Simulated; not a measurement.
The cost of calculations on In3Bi2Sb

The system is a crystal of composition In3Bi2Sb. A run at the r²SCAN level (6 atoms, 6×6×2 k mesh) finished in 12 s, on 2 threads of an Arm Neoverse V2.

Cell: 6 atoms, space group P3m1, edges of 4.733, 4.733 and 11.582 Å, angles of 90°, 90° and 120°, 37.45 Å³ per atom. Single points with forces and stress, computed with an electronic-structure code. Settings: a 6×6×2 k mesh; no spin polarisation.

Method  Basis        Gap (eV)  Pressure (GPa)  Largest force (eV/Å)  Wall time  Hardware                    Notes
PBE     PAW, 420 eV  none      1.4             0.033                 7.4 s      2 threads, Arm Neoverse V2  also bands on a path
PBEsol  PAW, 420 eV  none      −0.6            0.030                 4.1 s      4 threads, Arm Neoverse V1
r²SCAN  PAW, 500 eV  none      0.0             0.001                 12 s       2 threads, Arm Neoverse V2

No ratio to PBE is drawn for r²SCAN, since the runs differ in settings.

The r²SCAN run was launched with:
    dft run input.yaml --threads 2 --pin off --max-ram 3686MiB --backend cpu --events-out ev --progress --plain --runs-dir out

Each time is the wall time of a single run on a host shared with other jobs, which makes it rough. The times of the program are those of a development build of December 2026. The results hold for the settings shown, and need not be converged.
